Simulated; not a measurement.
# Timings for TiSi8O16: PBE, r²SCAN and more

The system is a supercell of composition TiSi8O16 with a charge of +3 per cell. A run at the r²SCAN level (25 atoms, 1×1×1 shifted k mesh) needed 9.4 s, on 8 threads of an Intel Xeon Platinum 8259CL (Cascade Lake). Every run below took under ten seconds.

Cell: 25 atoms, edges of 8.726, 8.726 and 7.186 Å, angles of 65.7°, 65.7° and 48.6°, 14.65 Å³ per atom. Single points with forces, run with an electronic-structure code. Settings: a 1×1×1 shifted k mesh; spin-polarised; total moment held. Each run used 8 threads of an Intel Xeon Platinum 8259CL (Cascade Lake).
- LDA (plane waves to 420 eV with PAW (an earlier set)): 4.4 s; gap 0.36 eV, net moment 1.00 μB
- PBE (plane waves to 550 eV with PAW (an earlier set)): 5.8 s; gap 0.74 eV, largest force 0.005 eV/Å, net moment 1.00 μB
- r²SCAN (plane waves to 500 eV with PAW (an earlier set)): 9.4 s; gap 1.37 eV, largest force 0.330 eV/Å, net moment 1.00 μB

No ratio to PBE is drawn for r²SCAN, since the runs differ in settings.

The r²SCAN run was launched with `dft run input.yaml --threads 8 --pin off --max-ram 18841MiB --backend cpu --events-out ev --progress --plain --runs-dir out`.

Times are wall-clock times, each measured once on a host shared with other jobs, which makes it rough. The times of the program are those of a development build of December 2026. With spin, its times can include a search for a lower state. Gaps lie between the cell's highest filled and lowest empty level on the k mesh. The 1×1×1 mesh is coarse, and a denser one would cost more. Some runs may not have reached the lowest state. Results belong to these settings; their convergence is not shown here.
